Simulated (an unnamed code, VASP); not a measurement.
# Timings for ScTlBr4: PBEsol and r²SCAN

The system is a crystal of composition ScTlBr4. A relaxation of cell and atoms at the r²SCAN+rVV10 level (6 atoms, 6×6×4 k mesh) finished in 55 min in VASP, with 1 MPI rank on an Intel Xeon.

Starting cell: 6 atoms, space group P4/mmm, edges of 4.776, 4.776 and 7.745 Å, angles of 90°, 29.44 Å³ per atom. Relaxation of cell and atoms, run with VASP 6.6.1. Settings: plane waves to 550 eV with PAW (Br, Sc_sv, Tl_d); a 6×6×4 k mesh; no spin polarisation. r²SCAN+rVV10 took 55 min with 1 MPI rank on an Intel Xeon. Result: relaxed volume 30.19 Å³/atom, gap 1.48 eV.

The time of r²SCAN+rVV10 includes a first relaxation with PBE, which took 19 min.

Starting cell: 12 atoms, space group P1, edges of 4.727, 9.559 and 7.731 Å, angles of 90.1°, 90.4° and 91.3°, 29.10 Å³ per atom. Relaxation of cell and atoms, computed with the unnamed code. Settings: plane waves to 420 eV with PAW; a 4×2×2 k mesh; no spin polarisation; PBEsol on one NVIDIA H100 GPU and 2 threads of an AMD EPYC 7R13 (Zen 3). Result: relaxed volume 30.76 Å³/atom, gap 1.79 eV.

Each step of the r²SCAN+rVV10 run was launched with `mpirun -np 1 vasp_std > vasp.out`.

Each time is the wall time of a single run on a shared host, where other jobs can slow it. Gaps are read on the k mesh, which can miss the band edges. Results belong to these settings; their convergence is not shown here.
